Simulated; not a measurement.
# Timings for HgBr: PBE and r²SCAN

The system is a crystal of composition HgBr. A relaxation of cell and atoms at the r²SCAN level (2 atoms, 16×16×12 k mesh) took 5.0 min, on 1 thread of an Arm Neoverse V2. Every run below took under ten minutes.

Starting cell: 2 atoms, space group P4/mmm, edges of 3.613, 3.613 and 4.736 Å, angles of 90°, 30.91 Å³ per atom. Relaxations of cell and atoms, run with an electronic-structure code. Settings: a 16×16×12 k mesh; no spin polarisation.
- PBE (plane waves to 420 eV with PAW): 67 s on 1 thread of an Intel Xeon 6975P-C (Granite Rapids); relaxed volume 27.33 Å³/atom, no gap
- r²SCAN (plane waves to 500 eV with PAW): 5.0 min on 1 thread of an Arm Neoverse V2; relaxed volume 26.30 Å³/atom, no gap

No ratio is drawn from the two times, since the runs differ in hardware and settings.

The r²SCAN run was launched with `dft run input.yaml --threads 1 --pin off --max-ram 3072MiB --backend cpu --events-out ev --progress --plain --runs-dir out`.

Each time is the wall time of a single run on a shared host, where other jobs can slow it. The times of the program are those of a development build of December 2026. The results hold for the settings shown, and need not be converged.
